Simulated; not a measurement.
CH5F: results and run times by method

CH5F (SMILES C.F) has 7 atoms, and is taken here as neutral and with spin multiplicity 1. A run at the CCSD(T)/def2-TZVPPD level (162 basis functions) finished in 15 s, on 2 threads of an Arm Neoverse V1.

Neighbour distances: F–H 0.92 Å, C–H 1.09 Å. No bond of normal length joins HF and CH4, which come within 1.94 Å. Single points, computed with an electronic-structure code. Each one ran with 2 threads of an Arm Neoverse V1.

Method     Basis                        Energy (hartree)  Correlation energy (hartree)  HOMO–LUMO gap (eV)  Wall time  Notes
PBE-D4     def2-TZVPPD (162 functions)  −140.86498        –                             –                   1.0 s
revPBE-D4  def2-TZVPPD (162 functions)  −140.98616        –                             –                   1.1 s
B97M-V     def2-TZVPPD (162 functions)  −140.98587        –                             –                   4.3 s
r²SCAN-D4  def2-TZVPPD (162 functions)  −140.95270        –                             –                   2.0 s
HF         STO-3G (15 functions)        −138.29393        –                             –                   0.05 s
HSE06-D4   def2-TZVPPD (162 functions)  −140.86791        –                             –                   1.4 s
PBE0-D4    def2-TZVPPD (162 functions)  −140.87514        –                             11.58               1.1 s
ωB97M-V    def2-TZVPPD (162 functions)  −140.95870        –                             –                   4.0 s
B2PLYP     def2-TZVPPD (162 functions)  −140.92967        –                             –                   2.8 s      2 frozen orbitals
MP2        def2-QZVPPD (294 functions)  −140.79622        −0.50988                      –                   6.5 s      2 frozen orbitals
CCSD(T)    def2-TZVPPD (162 functions)  −140.78990        −0.50978                      –                   15 s       2 frozen orbitals

With matching settings and hardware, ωB97M-V/def2-TZVPPD took about 4.0 times as long as PBE-D4/def2-TZVPPD, B2PLYP/def2-TZVPPD about 2.8 times and CCSD(T)/def2-TZVPPD about 15 times. No ratio to PBE-D4/def2-TZVPPD is drawn for MP2/def2-QZVPPD, since the runs differ in settings.

The CCSD(T)/def2-TZVPPD run was launched with:
    dft run in.yaml --threads 2 --pin off --events-out ev --progress --plain --max-ram 5222MiB

Each time is the wall time of a single run on a host shared with other jobs, which makes it rough. The program was a development build of December 2026, and later builds may differ in speed. Unless noted, its times include a search for a lower state from other starts. The results hold for the settings shown, and need not be converged.
